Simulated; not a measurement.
# C5H12O3: results and run times by method

C5H12O3 (SMILES COC(C)(OC)OC) has 20 atoms, and is taken here as neutral and with spin multiplicity 1. A run at the CCSD(T)/def2-TZVPP level (416 basis functions) needed 23 s, on one NVIDIA H100 GPU and 2 threads of an AMD EPYC 7R13 (Zen 3).

Neighbour distances: C–O 1.38 to 1.42 Å, C–C 1.52 Å, C–H 1.09 to 1.10 Å. Single points, computed with an electronic-structure code. Hardware for each run: one NVIDIA H100 GPU and 2 threads of an AMD EPYC 7R13 (Zen 3).

| Method | Basis | Energy (hartree) | Correlation energy (hartree) | HOMO–LUMO gap (eV) | Dipole (D) | Wall time | Notes |
| --- | --- | --- | --- | --- | --- | --- | --- |
| BLYP-D4 | def2-TZVPP (416 functions) | −423.45240 | – | 6.53 | – | 3.7 s |  |
| revPBE-D4 | def2-TZVPP (416 functions) | −423.48050 | – | 6.65 | – | 3.5 s |  |
| B97M-V | def2-TZVPP (416 functions) | −423.51042 | – | 7.27 | – | 6.0 s |  |
| r²SCAN-D4 | def2-TZVPP (416 functions) | −423.34519 | – | 7.73 | 1.21 | 5.0 s | also forces |
| BHLYP-D4 | def2-TZVPP (416 functions) | −423.35111 | – | 11.16 | – | 3.0 s |  |
| HSE06-D4 | def2-TZVPP (416 functions) | −423.07981 | – | 8.25 | – | 3.5 s |  |
| PBE0-D4 | def2-TZVPP (416 functions) | −423.10314 | – | 9.02 | – | 3.9 s |  |
| B2PLYP | def2-TZVPP (416 functions) | −423.23795 | – | – | – | 4.1 s | 8 frozen orbitals |
| MP2 | def2-QZVPP (816 functions) | −422.77034 | −1.69106 | – | – | 12 s | 8 frozen orbitals |
| RPA@PBE | def2-TZVPP (416 functions) | −423.50703 | −2.53943 | – | – | 6.5 s | 8 frozen orbitals |
| CCSD(T) | def2-TZVPP (416 functions) | −422.75964 | −1.69991 | – | – | 23 s | 8 frozen orbitals |

No ratio to BLYP-D4/def2-TZVPP is drawn for the higher levels, because of different settings or a GPU on a shared host.

The CCSD(T)/def2-TZVPP run was launched with `dft run in.yaml --threads 2 --pin off --events-out ev --progress --plain --max-ram 32768MiB --backend cuda --devices 0, --max-vram 18GiB`.

Times are wall-clock times, each measured once on a shared host, where other jobs can slow it. Other jobs may have used the GPU too. The program was a development build of December 2026, and later builds may differ in speed. Unless noted, its times include a search for a lower state from other starts. The results hold for the settings shown, and need not be converged.
